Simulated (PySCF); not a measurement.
# CH6BNO at 3 levels of theory: results, times and hardware

CH6BNO (SMILES COBN) has 10 atoms, and is taken here as neutral and with spin multiplicity 1. An NMR calculation at the PBE0/pcSseg-1 level (98 basis functions) finished in 8.9 s in PySCF, on 1 thread of an AMD EPYC 7B13 (Zen 3).

Neighbour distances include: C–O 1.40 Å, B–O 1.35 Å, B–N 1.40 Å, N–H 1.00 to 1.01 Å. NMR calculations, computed with PySCF 2.14.0 (with in-house routines). Settings: density fitting. Hardware for each run: 1 thread of an AMD EPYC 7B13 (Zen 3).
- OPBE (pcSseg-1, 98 functions): 6.7 s; mean C shielding 136.1 ppm, mean H shielding 28.15 ppm, HOMO–LUMO gap 6.85 eV
- PBE0 (pcSseg-1, 98 functions; also field gradients and fields on a grid): 8.9 s; mean C shielding 135.4 ppm, mean H shielding 28.24 ppm, HOMO–LUMO gap 9.00 eV
- WP04 (IGLO-II, 124 functions; also field gradients and fields on a grid): 9.5 s; mean C shielding 125.2 ppm, mean H shielding 29.31 ppm, HOMO–LUMO gap 8.43 eV

No ratio to OPBE/pcSseg-1 is drawn for PBE0/pcSseg-1 or WP04/IGLO-II, since the runs differ in settings.

Each time is the wall time of a single run on a shared host, where other jobs can slow it. Results belong to these settings; their convergence is not shown here.
